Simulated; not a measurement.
# How long does PBE0 take for C19H16F2O3S2?

C19H16F2O3S2 has 42 atoms, and is taken here with a charge of +1 and with spin multiplicity 2. A run at the PBE0-D4/def2-TZVP level (914 basis functions) finished in 25 s, on one NVIDIA H100 GPU and 2 threads of an AMD EPYC 7R13 (Zen 3). Every run below took under a minute.

Neighbour distances include: S–O 1.48 to 1.52 Å, C–S 1.81 to 1.83 Å, C–F 1.35 Å, C–C 1.40 to 1.41 Å. No bond of normal length joins C13H13S and C6H3F2O3S, which come within 1.88 Å. Single points, run with an electronic-structure code. Settings: def2-TZVP (914 functions); unrestricted; no search from other starts; density fitting. Hardware for each run: one NVIDIA H100 GPU and 2 threads of an AMD EPYC 7R13 (Zen 3).

| Method | Energy (hartree) | Wall time | Notes |
| --- | --- | --- | --- |
| PBE-D4 | −1953.91494 | 15 s | started from an earlier run |
| PBE0-D4 | −1953.98369 | 25 s |  |
| r²SCAN0-D4 | −1954.70663 | 21 s | started from an earlier run |

No ratio to PBE-D4 is drawn for PBE0-D4 or r²SCAN0-D4, because of different settings or a start from an earlier run.

The PBE0-D4 run was launched with `dft run in.yaml --threads 2 --pin off --events-out ev --progress --plain --max-ram 32768MiB --backend cuda --devices 0, --max-vram 18GiB`.

Each time is the wall time of a single run on a shared host, where other jobs can slow it. Other jobs may have used the GPU too. The program was a development build of December 2026, and later builds may differ in speed. Results belong to these settings; their convergence is not shown here.
